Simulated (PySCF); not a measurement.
# C5H7BO at 2 levels of theory: results, times and hardware

C5H7BO (SMILES BC1=COC=CC1) has 14 atoms, and is taken here as neutral and with spin multiplicity 1. A TDDFT calculation at the PBE0/def2-SVPD level (199 basis functions) needed 35 s in PySCF, on 1 thread of an Arm Neoverse V1. Every run below took under a minute.

Neighbour distances include: C–O 1.35 to 1.37 Å, C–C 1.32 to 1.52 Å, B–C 1.53 Å, C–H 1.08 to 1.10 Å. TDDFT calculations with polarisability, run with PySCF 2.14.0 (with in-house routines). Settings: density fitting. Each one ran with 1 thread of an Arm Neoverse V1.

| Method | Basis | Lowest singlet excitation (eV) | HOMO–LUMO gap (eV) | Wall time | Notes |
| --- | --- | --- | --- | --- | --- |
| LDA | aug-pcSseg-1 (245 functions) | 3.31 | 2.71 | 37 s | 3 singlets and 2 triplets; Tamm–Dancoff |
| PBE0 | def2-SVPD (199 functions) | 3.84 | 4.79 | 35 s | 6 singlets and 2 triplets; also fields on a grid |

No cost ratio is given, since the runs differ in settings.

Each time is the wall time of a single run on a shared host, where other jobs can slow it. The results hold for the settings shown, and need not be converged.
